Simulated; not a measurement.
In3BiP2 at 3 levels of theory: results, times and hardware

The system is a crystal of composition In3BiP2. A run at the HSE06 level (6 atoms, 4×4×4 k mesh) took 72 s, on one NVIDIA H100 GPU and 2 threads of an AMD EPYC 7R13 (Zen 3). Every run below took under five minutes.

Cell: 6 atoms, space group Imm2, edges of 7.566 Å, angles of 146.5°, 60° and 131.8°, 29.42 Å³ per atom. Single points with forces and stress, computed with an electronic-structure code. Settings: no spin polarisation.

Method  Basis        k mesh  Gap (eV)  Pressure (GPa)  Largest force (eV/Å)  Wall time  Hardware                                            Notes
PBE     PAW, 420 eV  8×8×8   none      1.6             0.066                 37 s       2 threads, AMD EPYC 7R13 (Zen 3)                    also bands on a path and fields on a grid
r²SCAN  PAW, 500 eV  6×6×6   none      0.0             0.005                 18 s       4 threads, Arm Neoverse V1
HSE06   PAW, 420 eV  4×4×4   none      −0.1            0.015                 72 s       1 × NVIDIA H100 + 2 threads, AMD EPYC 7R13 (Zen 3)  also bands on a path

No ratio to PBE is drawn for r²SCAN or HSE06, since the runs differ in hardware and settings.

Starting cell: 6 atoms, space group Imm2, edges of 7.645 Å, angles of 146.5°, 60° and 131.7°, 30.37 Å³ per atom. Relaxation of cell and atoms, computed with an electronic-structure code. Settings: plane waves to 500 eV with PAW; a 6×6×6 k mesh; no spin polarisation. r²SCAN took 80 s on 2 threads of an AMD EPYC 7R13 (Zen 3). Result: relaxed volume 29.42 Å³/atom, no gap.

The r²SCAN (relaxation) run was launched with:
    dft run input.yaml --threads 2 --pin off --max-ram 20275MiB --backend cpu --events-out ev --progress --plain --runs-dir out

Each time is the wall time of a single run on a shared host, where other jobs can slow it. Other jobs may have used the GPU too. The program was a development build of December 2026, and later builds may differ in speed. The results hold for the settings shown, and need not be converged.
